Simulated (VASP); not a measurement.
# CoGa at 2 levels of theory: results, times and hardware

The system is a crystal of composition CoGa. A relaxation of cell and atoms at the r²SCAN level (2 atoms, 14×14×14 k mesh) needed 7.6 min in VASP, with 1 MPI rank on an Intel Xeon. Every run below took under ten minutes.

Starting cell: 2 atoms, space group Pm-3m, edges of 2.878 Å, angles of 90°, 11.92 Å³ per atom. Relaxations of cell and atoms, run with VASP 6.6.1. Further output: populations. Settings: a 14×14×14 k mesh; spin-polarised.

| Method | Basis | Relaxed volume (Å³/atom) | Gap (eV) | Net moment (μB) | Wall time | Hardware |
| --- | --- | --- | --- | --- | --- | --- |
| PBE | PAW (Co, Ga_d), 600 eV | 11.98 | none | 0.08 | 79 s | 1 MPI rank, Intel Xeon Platinum 8488C (Sapphire Rapids) |
| r²SCAN | PAW (Co, Ga_d), 660 eV | 11.58 | none | 0.36 | 7.6 min | 1 MPI rank, Intel Xeon |

No cost ratio is given, since the runs differ in hardware and settings. The time of r²SCAN includes a first relaxation with PBE, which took 70 s.

Each step of the r²SCAN run was launched with `mpirun -np 1 vasp_std > vasp.out`.

Times are wall-clock times, each measured once on a shared host, where other jobs can slow it. Results belong to these settings; their convergence is not shown here.
